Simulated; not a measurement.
The cost of calculations on CHAlGaSi

CHAlGaSi (SMILES [C]1[AlH][Ga][Si]1) has 5 atoms, and is taken here as neutral and with spin multiplicity 2. A run at the r²SCAN-D4/def2-SVP level (87 basis functions) needed 4.5 s, on 2 threads of an Arm Neoverse V1. Every run below took under a minute.

Neighbour distances include: Ga–Si 2.59 Å, Ga–Al 2.76 Å, Si–C 1.77 Å, Al–C 1.92 Å. Single points, computed with an electronic-structure code. Settings: unrestricted. Each run used 2 threads of an Arm Neoverse V1.

Method     Basis                    Energy (hartree)  Wall time  Notes
r²SCAN-D4  def2-SVP (87 functions)  −2494.83595       4.5 s      no search from other starts
HF         STO-3G (42 functions)    −2463.45802       11 s

No cost ratio is given, since the runs differ in settings. ⟨S²⟩ of the unrestricted determinant reaches 2.76, against 0.75 for a pure spin state.

The r²SCAN-D4/def2-SVP run was launched with:
    dft run input.yaml --threads 2 --pin off --max-ram 4350MiB --events-out events.jsonl --progress --plain --runs-dir runs

Each time is the wall time of a single run on a host shared with other jobs, which makes it rough. The times of the program are those of a development build of December 2026. Unless noted, its times include a search for a lower state from other starts. The results hold for the settings shown, and need not be converged.
